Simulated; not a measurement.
# The cost of calculations on C4H10B

C4H10B (SMILES CC[B+]CC) has 15 atoms, and is taken here with a charge of +1 and with spin multiplicity 1. A run at the CCSD(T)/def2-SVP level (120 basis functions) took 5.4 s, on 2 threads of an Intel Xeon 6975P-C (Granite Rapids). Every run below took under ten seconds.

Neighbour distances: C–C 1.55 Å, B–C 1.48 Å, C–H 1.10 to 1.11 Å. Single points, run with an electronic-structure code. Each run used 2 threads of an Intel Xeon 6975P-C (Granite Rapids).

| Method | Basis | Energy (hartree) | Correlation energy (hartree) | Wall time | Notes |
| --- | --- | --- | --- | --- | --- |
| MP2 | def2-TZVPP (295 functions) | −182.55146 | −0.76650 | 4.2 s | 5 frozen orbitals |
| CCSD(T) | def2-SVP (120 functions) | −182.30528 | −0.71960 | 5.4 s | 5 frozen orbitals |

No ratio is drawn from the two times, since the runs differ in settings.

Another geometry was used too. Neighbour distances: C–C 1.56 Å, B–C 1.48 Å, C–H 1.09 to 1.10 Å. Single point, computed with an electronic-structure code. Settings: def2-SVP (120 functions); no search from other starts. r²SCAN-D4 took 0.96 s on 2 threads of an Intel Xeon 6975P-C (Granite Rapids). Result: energy −182.74456 hartree.

The CCSD(T)/def2-SVP run was launched with `dft run input.yaml --threads 2 --pin off --max-ram 4350MiB --events-out events.jsonl --progress --plain --runs-dir runs`.

Each time is the wall time of a single run on a host shared with other jobs, which makes it rough. The times of the program are those of a development build of December 2026. Unless noted, its times include a search for a lower state from other starts. The results hold for the settings shown, and need not be converged.
